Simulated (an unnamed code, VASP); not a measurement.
# B32P32H at 3 levels of theory: results, times and hardware

The system is a supercell of composition B32P32H with a charge of −1 per cell. A run at the HSE06 level (65 atoms, 1×1×1 k mesh) took 6.7 min in VASP, with 1 MPI rank on an AMD EPYC (Zen 5). Every run below took under ten minutes.

Cell: 65 atoms, edges of 9.040 Å, angles of 90°, 11.37 Å³ per atom. Single points with forces and stress, computed with VASP 6.6.1. Settings: no spin polarisation.
- PBEsol (plane waves to 420 eV with PAW (B, H, P); 1×1×1 mesh): 2.1 min with 1 MPI rank on an Intel Xeon (Emerald Rapids); largest force 0.523 eV/Å
- r²SCAN (plane waves to 460 eV with PAW (B, H, P); 1×1×1 shifted mesh; symmetry off): 6.5 min with 1 MPI rank on an Intel Xeon (Emerald Rapids); largest force 0.068 eV/Å
- HSE06 (plane waves to 420 eV with PAW (B, H, P); 1×1×1 mesh; PRECFOCK = Fast; also fields on a grid): 6.7 min with 1 MPI rank on an AMD EPYC (Zen 5); largest force 0.587 eV/Å

No ratio to PBEsol is drawn for r²SCAN or HSE06, since the runs differ in hardware or settings. The times of r²SCAN and HSE06 include a first step with PBE, which took 1.9 min and 70 s.

The cell is the same as above. Single points with forces and populations, run with the unnamed code. Settings: no spin polarisation. Each run used one NVIDIA H100 GPU and 2 threads of an AMD EPYC 7R13 (Zen 3).
- PBEsol (plane waves to 420 eV with PAW; 2×2×2 shifted mesh): gap 0.83 eV, largest force 0.543 eV/Å
- r²SCAN (plane waves to 500 eV with PAW; 1×1×1 shifted mesh; symmetry off; also analysis of states): gap 1.14 eV, largest force 0.062 eV/Å

Each step of the HSE06 run was launched with `mpirun -np 1 vasp_gam > vasp.out`.

Times are wall-clock times, each measured once on a shared host, where other jobs can slow it. The unnamed code was a development build of December 2026. Gaps lie between the cell's highest filled and lowest empty level on the k mesh. The results hold for the settings shown, and need not be converged.
